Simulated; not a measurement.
# What PBE and G₀W₀@PBEsol cost for Bi2SO2

The system is a crystal of composition Bi2SO2. A run at the G₀W₀@PBEsol level (10 atoms, 4×2×4 k mesh) needed 25 s, on one NVIDIA H100 GPU and 2 threads of an AMD EPYC 7R13 (Zen 3).

Cell: 10 atoms, space group Pnnm, edges of 3.877, 11.964 and 3.843 Å, angles of 90°, 17.82 Å³ per atom. Single points, computed with an electronic-structure code. Settings: no spin polarisation.

| Method | Basis | k mesh | Gap (eV) | Pressure (GPa) | Largest force (eV/Å) | Wall time | Hardware | Notes |
| --- | --- | --- | --- | --- | --- | --- | --- | --- |
| PBE | PAW, 420 eV | 4×2×4 | 0.85 | 3.4 | 0.409 | 11 s | 1 thread, Arm Neoverse V1 | also forces and stress |
| r²SCAN | PAW, 500 eV | 6×2×6 | 1.20 | 0.2 | 0.077 | 21 s | 2 threads, AMD EPYC 7R13 (Zen 3) | also forces, stress, bands on a path and fields on a grid |
| HSE06 | PAW, 420 eV | 6×2×6 | 1.54 | −1.3 | 0.250 | 1.9 min | 1 × NVIDIA H100 + 2 threads, AMD EPYC 7R13 (Zen 3) | also forces, stress, bands on a path and fields on a grid |
| PBE0 | PAW, 420 eV | 6×2×6 | 2.17 | −1.3 | 0.262 | 2.3 min | 1 × NVIDIA H100 + 2 threads, AMD EPYC 7R13 (Zen 3) | also forces, stress and bands on a path |
| G₀W₀@PBEsol | PAW, 420 eV | 4×2×4 | 1.20 | – | – | 25 s | 1 × NVIDIA H100 + 2 threads, AMD EPYC 7R13 (Zen 3) | 345 empty bands; screening to 90 eV; contour deformation |

No ratio to PBE is drawn for the higher levels, since the runs differ in hardware and settings. The 1.20 eV of G₀W₀@PBEsol is a quasiparticle gap; its starting point has 0.76 eV.

The starting cell is the same as above. Relaxations of cell and atoms, computed with an electronic-structure code. Settings: an 8×4×8 k mesh; no spin polarisation.

| Method | Basis | Relaxed volume (Å³/atom) | Gap (eV) | Wall time | Hardware | Notes |
| --- | --- | --- | --- | --- | --- | --- |
| PBEsol | PAW, 420 eV | 17.38 | 0.77 | 8.2 min | 4 threads, AMD EPYC (Zen 3) | also fields on a grid |
| r²SCAN | PAW, 500 eV | 18.06 | 1.23 | 3.2 min | 2 threads, Intel Xeon 6975P-C (Granite Rapids) |  |

No ratio is drawn from the two times, since the runs differ in hardware and settings.

The r²SCAN (relaxation) run was launched with `dft run input.yaml --threads 2 --pin off --max-ram 5120MiB --backend cpu --events-out ev --progress --plain --runs-dir out`.

Each time is the wall time of a single run on a host shared with other jobs, which makes it rough. Other jobs may have used the GPU too. The times of the program are those of a development build of December 2026. Gaps are read on the k mesh, which can miss the band edges. The results hold for the settings shown, and need not be converged.
